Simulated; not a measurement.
# AlGeSiH4 at 2 levels of theory: results, times and hardware

AlGeSiH4 (SMILES [Al]1[SiH2][GeH2]1) has 7 atoms, and is taken here as neutral and with spin multiplicity 2. A run at the r²SCAN-D4/def2-SVP level (88 basis functions) finished in 3.9 s, on 2 threads of an Arm Neoverse V2.

Neighbour distances include: Ge–Si 2.48 Å, Al–Ge 2.90 Å, Al–Si 2.48 Å, Ge–H 1.87 Å. Single points, run with an electronic-structure code. Settings: unrestricted. Each one ran with 2 threads of an Arm Neoverse V2.
- r²SCAN-D4 (def2-SVP, 88 functions; no search from other starts): 3.9 s; energy −2610.77484 hartree
- HF (STO-3G, 40 functions): 0.46 s; energy −2578.53355 hartree

No cost ratio is given, since the runs differ in settings.

The r²SCAN-D4/def2-SVP run was launched with `dft run input.yaml --threads 2 --pin off --max-ram 4350MiB --events-out events.jsonl --progress --plain --runs-dir runs`.

Each time is the wall time of a single run on a host shared with other jobs, which makes it rough. The program was a development build of December 2026, and later builds may differ in speed. Unless noted, its times include a search for a lower state from other starts. Results belong to these settings; their convergence is not shown here.
